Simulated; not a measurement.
# Timings for GeSi215: PBEsol and HSE06

The system is a supercell of composition GeSi215. A run at the HSE06 level (216 atoms, 1×1×1 shifted k mesh) finished in 3.9 min, on one NVIDIA GB200 GPU and 8 threads of an Arm Neoverse V2. Every run below took under five minutes.

Cell: 216 atoms, edges of 16.298 Å, angles of 90°, 20.04 Å³ per atom. Single point with forces, populations and analysis of states, computed with an electronic-structure code. Settings: plane waves to 420 eV with PAW; a 1×1×1 shifted k mesh; no spin polarisation; symmetry off. HSE06 took 3.9 min on one NVIDIA GB200 GPU and 8 threads of an Arm Neoverse V2. Result: gap 1.49 eV, largest force 0.016 eV/Å.

Starting cell: 216 atoms, edges of 16.298 Å, angles of 90°, 20.04 Å³ per atom. Its atoms' positions may differ from those above. Relaxation of the atoms, run with an electronic-structure code. Further output: populations. Settings: plane waves to 420 eV with PAW; a 1×1×1 k mesh; no spin polarisation. PBEsol took 18 s on one NVIDIA H100 GPU and 4 threads of an AMD EPYC 7R13 (Zen 3). Result: gap 0.57 eV.

The HSE06 run was launched with `dft run in.yaml --threads 8 --pin off --max-ram 118750MiB --runs-dir r --events-out ev --progress --plain --backend cuda --devices 0, --max-vram 170GiB`.

Each time is the wall time of a single run on a host shared with other jobs, which makes it rough. Other jobs may have used the GPU too. The times of the program are those of a development build of December 2026. Gaps lie between the cell's highest filled and lowest empty level on the k mesh. Results belong to these settings; their convergence is not shown here.
